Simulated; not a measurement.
C3H4Cl: results and run times by method

C3H4Cl has 8 atoms, and is taken here with a charge of +1 and with spin multiplicity 1. A run at the CCSD(T)/def2-TZVPP level (191 basis functions) finished in 61 s, on 2 threads of an Arm Neoverse V1.

Neighbour distances: C–Cl 1.79 Å, C–C 1.36 to 1.40 Å, Cl–H 1.32 Å, C–H 1.09 Å. Single points, computed with an electronic-structure code. Settings: def2-TZVPP (191 functions). Each one ran with 2 threads of an Arm Neoverse V1.

Method     Energy (hartree)  Correlation energy (hartree)  HOMO–LUMO gap (eV)  Wall time  Notes
PBE-D4     −576.17368        –                             –                   2.2 s
r²SCAN-D4  −576.40691        –                             –                   4.5 s
B3LYP-D4   −576.53730        –                             –                   2.7 s
PBE0-D4    −576.21410        –                             4.29                2.8 s
ωB97M-V    −576.42954        –                             –                   8.5 s
CCSD(T)    −575.75778        −0.71691                      –                   61 s       8 frozen orbitals

At the same numerical settings on the same kind of machine, r²SCAN-D4 took about 2.0 times as long as PBE-D4, ωB97M-V about 3.8 times and CCSD(T) about 27 times.

The CCSD(T) run was launched with:
    dft run in.yaml --threads 2 --pin off --events-out ev --progress --plain --max-ram 4352MiB

Times are wall-clock times, each measured once on a host shared with other jobs, which makes it rough. The program was a development build of December 2026, and later builds may differ in speed. Unless noted, its times include a search for a lower state from other starts. The results hold for the settings shown, and need not be converged.
